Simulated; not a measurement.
# TiHO: results and run times by method

TiHO has 3 atoms, and is taken here with a charge of +1 and with spin multiplicity 1. A run at the CCSDT(Q)/def2-TZVPP level (109 basis functions) took 44 s, on one NVIDIA H100 GPU and 2 threads of an AMD EPYC 7R13 (Zen 3). Every run below took under five minutes.

Neighbour distances: Ti–O 1.72 Å, O–H 0.96 Å. Single points, run with an electronic-structure code.

| Method | Basis | Energy (hartree) | Correlation energy (hartree) | Wall time | Hardware | Notes |
| --- | --- | --- | --- | --- | --- | --- |
| PBE | def2-TZVPP (109 functions) | −924.73965 | – | 41 s | 1 thread, AMD EPYC 7R13 (Zen 3) | unrestricted |
| revPBE | def2-TZVPP (109 functions) | −924.92319 | – | 42 s | 1 thread, AMD EPYC 7R13 (Zen 3) | unrestricted |
| r²SCAN | def2-TZVPP (109 functions) | −924.97343 | – | 85 s | 1 thread, AMD EPYC 7R13 (Zen 3) | unrestricted |
| HF | def2-TZVPP (109 functions) | −923.68940 | – | 33 s | 1 thread, AMD EPYC 7R13 (Zen 3) | unrestricted |
| B3LYP | def2-TZVPP (109 functions) | −925.05903 | – | 77 s | 1 thread, AMD EPYC 7R13 (Zen 3) | unrestricted |
| PBE0 | def2-TZVPP (109 functions) | −924.76009 | – | 52 s | 1 thread, AMD EPYC 7R13 (Zen 3) | unrestricted |
| ωB97M-V | def2-TZVPP (109 functions) | −924.96264 | – | 53 s | 1 thread, AMD EPYC 7R13 (Zen 3) | unrestricted |
| B2PLYP | def2-TZVPP (109 functions) | −924.74638 | – | 1.7 min | 1 thread, AMD EPYC 7R13 (Zen 3) | 10 frozen orbitals; unrestricted |
| MP2 | def2-SVP (50 functions) | −923.68548 | −0.23432 | 1.3 s | 1 thread, Arm Neoverse V2 | 10 frozen orbitals |
| RPA@PBE | def2-TZVPP (109 functions) | −924.14983 | −0.52862 | 55 s | 1 thread, AMD EPYC 7R13 (Zen 3) | 10 frozen orbitals; unrestricted |
| CCSD(T) | def2-TZVPP (109 functions) | −923.98643 | −0.32893 | 14 s | 1 thread, AMD EPYC 7R13 (Zen 3) | 10 frozen orbitals |
| CCSD(T) | def2-QZVPP (180 functions) | −924.02747 | −0.35054 | 18 s | 1 × NVIDIA H100 + 2 threads, AMD EPYC 7R13 (Zen 3) | 10 frozen orbitals |
| CCSDT(Q) | def2-TZVPP (109 functions) | −923.99000 | −0.33250 | 44 s | 1 × NVIDIA H100 + 2 threads, AMD EPYC 7R13 (Zen 3) | 10 frozen orbitals |

No ratio to PBE/def2-TZVPP is drawn for the higher levels, because of different hardware or settings or searches for a lower state. ⟨S²⟩ of the unrestricted determinant reaches 1.00, against 0.00 for a pure spin state. CCSDT(Q)/def2-TZVPP lies 3.57 millihartree below CCSD(T)/def2-TZVPP.

The CCSDT(Q)/def2-TZVPP run was launched with `dft run in.yaml --threads 2 --pin off --events-out ev --progress --plain --max-ram 24576MiB --backend cuda --devices 0, --max-vram 18GiB`.

Times are wall-clock times, each measured once on a host shared with other jobs, which makes it rough. Other jobs may have used the GPU too. The times of the program are those of a development build of December 2026. Unless noted, its times include a search for a lower state from other starts. The results hold for the settings shown, and need not be converged.
